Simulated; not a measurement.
C4H5BClN: results and run times by method

C4H5BClN (SMILES Bn1ccc(Cl)c1) has 12 atoms, and is taken here as neutral and with spin multiplicity 1. A run at the CCSD(T)/def2-SVP level (127 basis functions) finished in 36 s, on 2 threads of an AMD EPYC 7R43 (Zen 3). Every run below took under a minute.

Neighbour distances include: C–Cl 1.73 Å, C–N 1.40 Å, C–C 1.37 to 1.44 Å, B–N 1.42 Å. Single points, run with an electronic-structure code. Each run used 2 threads of an AMD EPYC 7R43 (Zen 3).

Method   Basis                       Energy (hartree)  Correlation energy (hartree)  HOMO–LUMO gap (eV)  Dipole (D)  Wall time  Notes
PBE0     def2-SVPD (187 functions)   −694.51071        –                             5.23                1.45        13 s       also forces
MP2      def2-TZVPP (298 functions)  −694.23604        −1.12046                      –                   –           19 s       11 frozen orbitals
CCSD(T)  def2-SVP (127 functions)    −693.68537        −0.98605                      –                   –           36 s       11 frozen orbitals

No ratio to PBE0/def2-SVPD is drawn for MP2/def2-TZVPP or CCSD(T)/def2-SVP, since the runs differ in settings.

Another geometry was used too. Neighbour distances include: C–Cl 1.71 Å, C–N 1.38 Å, C–C 1.36 to 1.43 Å, B–N 1.41 Å. Single point, computed with an electronic-structure code. Settings: def2-SVP (127 functions); no search from other starts. r²SCAN-D4 took 4.5 s on 2 threads of an AMD EPYC 7R43 (Zen 3). Result: energy −694.75235 hartree, HOMO–LUMO gap 3.66 eV.

The CCSD(T)/def2-SVP run was launched with:
    dft run input.yaml --threads 2 --pin off --max-ram 5220MiB --events-out events.jsonl --progress --plain --runs-dir runs

Times are wall-clock times, each measured once on a shared host, where other jobs can slow it. The times of the program are those of a development build of December 2026. Unless noted, its times include a search for a lower state from other starts. Results belong to these settings; their convergence is not shown here.
